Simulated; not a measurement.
# Timings for InSiH3OF: HF and r²SCAN

InSiH3OF (SMILES O[SiH2].[F][In]) has 7 atoms, and is taken here as neutral and with spin multiplicity 2. A run at the r²SCAN-D4/def2-SVP level (87 basis functions) needed 1.7 s, on 2 threads of an Intel Xeon 6975P-C (Granite Rapids). Every run below took under ten seconds.

Neighbour distances: In–F 2.13 Å, Si–O 1.64 Å, Si–H 1.47 Å, O–H 0.96 Å. No bond of normal length joins InF and SiH3O, which come within 1.92 Å. Single points, computed with an electronic-structure code. Settings: unrestricted. Each one ran with 2 threads of an Intel Xeon 6975P-C (Granite Rapids).

| Method | Basis | Energy (hartree) | Wall time | Notes |
| --- | --- | --- | --- | --- |
| r²SCAN-D4 | def2-SVP (87 functions) | −656.27457 | 1.7 s | no search from other starts; core potential |
| HF | STO-3G (49 functions) | −6142.00773 | 1.4 s |  |

No ratio is drawn from the two times, since the runs differ in settings.

The r²SCAN-D4/def2-SVP run was launched with `dft run input.yaml --threads 2 --pin off --max-ram 4350MiB --events-out events.jsonl --progress --plain --runs-dir runs`.

Each time is the wall time of a single run on a host shared with other jobs, which makes it rough. The program was a development build of December 2026, and later builds may differ in speed. Unless noted, its times include a search for a lower state from other starts. Results belong to these settings; their convergence is not shown here.
